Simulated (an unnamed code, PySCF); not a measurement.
# The cost of calculations on C3H9NO2Si

C3H9NO2Si (SMILES C=CCO[SiH](N)O) has 16 atoms, and is taken here as neutral and with spin multiplicity 1.

Neighbour distances include: Si–O 1.63 Å, Si–N 1.72 Å, C–O 1.40 Å, C–C 1.32 to 1.50 Å. Single points, computed with the unnamed code. Hardware for each run: 4 threads of an Arm Neoverse V1.

| Method | Basis | Energy (hartree) | Wall time | Notes |
| --- | --- | --- | --- | --- |
| r²SCAN-D4 | def2-SVP (147 functions) | −613.96666 | 2.3 s | no search from other starts |
| HF | STO-3G (48 functions) | −604.48781 | 0.22 s |  |

No ratio is drawn from the two times, since the runs differ in settings.

Another geometry was used too. Neighbour distances include: Si–O 1.63 Å, Si–N 1.72 Å, C–O 1.39 Å, C–C 1.32 to 1.50 Å. NMR calculation with field gradients, computed with PySCF 2.14.0 (with in-house routines). Settings: pcSseg-1 (171 functions); density fitting; PBE0. Result: mean C shielding 76.8 ppm, mean H shielding 27.86 ppm, HOMO–LUMO gap 7.94 eV.

The r²SCAN-D4/def2-SVP run was launched with `dft run input.yaml --threads 4 --pin off --max-ram 7830MiB --events-out events.jsonl --progress --plain --runs-dir runs`.

Times are wall-clock times, each measured once on a host shared with other jobs, which makes it rough. The unnamed code was a development build of December 2026, and later builds may differ in speed. Unless noted, its times include a search for a lower state from other starts. Results belong to these settings; their convergence is not shown here.
